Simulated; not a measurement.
The cost of calculations on Al7P7H20

Al7P7H20 has 34 atoms, and is taken here as neutral and with spin multiplicity 1. A run at the PBE0-D4/def2-TZVP level (638 basis functions) needed 7.5 s, on one NVIDIA H100 GPU and 2 threads of an AMD EPYC 7R13 (Zen 3), building on an earlier run.

Neighbour distances: Al–P 2.37 to 2.48 Å, P–H 1.43 to 1.44 Å, Al–H 1.59 to 1.61 Å. Single points, run with an electronic-structure code. Settings: def2-TZVP (638 functions); no search from other starts; density fitting; started from an earlier run. Each run used one NVIDIA H100 GPU and 2 threads of an AMD EPYC 7R13 (Zen 3).

Method     Energy (hartree)  HOMO–LUMO gap (eV)  Dipole (D)  Wall time  Notes
PBE-D4     −4096.92285       3.41                –           6.0 s
r²SCAN-D4  −4098.61825       3.79                12.75       8.5 s      also forces
PBE0-D4    −4097.31823       5.24                12.83       7.5 s      also forces

No ratio to PBE-D4 is drawn for r²SCAN-D4 or PBE0-D4, since the runs differ in settings.

The PBE0-D4 run was launched with:
    dft run in.yaml --threads 2 --pin off --events-out ev --progress --plain --max-ram 32768MiB --backend cuda --devices 0, --max-vram 18GiB

Each time is the wall time of a single run on a shared host, where other jobs can slow it. Other jobs may have used the GPU too. The times of the program are those of a development build of December 2026. Results belong to these settings; their convergence is not shown here.
